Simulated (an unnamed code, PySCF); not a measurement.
# What PBE0 cost for C2H15NSi4

C2H15NSi4 (SMILES CN(C)[Si]([SiH3])([SiH3])[SiH3]) has 22 atoms, and is taken here as neutral and with spin multiplicity 1. An NMR calculation at the PBE0/pcSseg-1 level (222 basis functions) needed 36 s in PySCF, on 1 thread of an Intel Xeon 6975P-C (Granite Rapids).

Neighbour distances include: Si–Si 2.35 to 2.36 Å, Si–N 1.75 Å, C–N 1.44 Å, Si–H 1.50 Å. NMR calculation with field gradients, computed with PySCF 2.14.0 (with in-house routines). Settings: pcSseg-1 (222 functions); density fitting. PBE0 took 36 s on 1 thread of an Intel Xeon 6975P-C (Granite Rapids). Result: mean C shielding 141.5 ppm, mean H shielding 28.13 ppm, HOMO–LUMO gap 5.67 eV.

Neighbour distances at the start include: Si–Si 2.22 Å, Si–N 1.82 Å, C–N 1.47 Å, Si–H 1.46 Å. Geometry optimisation, computed with the unnamed code. Settings: STO-3G (66 functions); BLYP-D4. Result: energy −1282.70300 hartree, dipole 0.72 D.

Times are wall-clock times, each measured once on a host shared with other jobs, which makes it rough. Results belong to these settings; their convergence is not shown here.
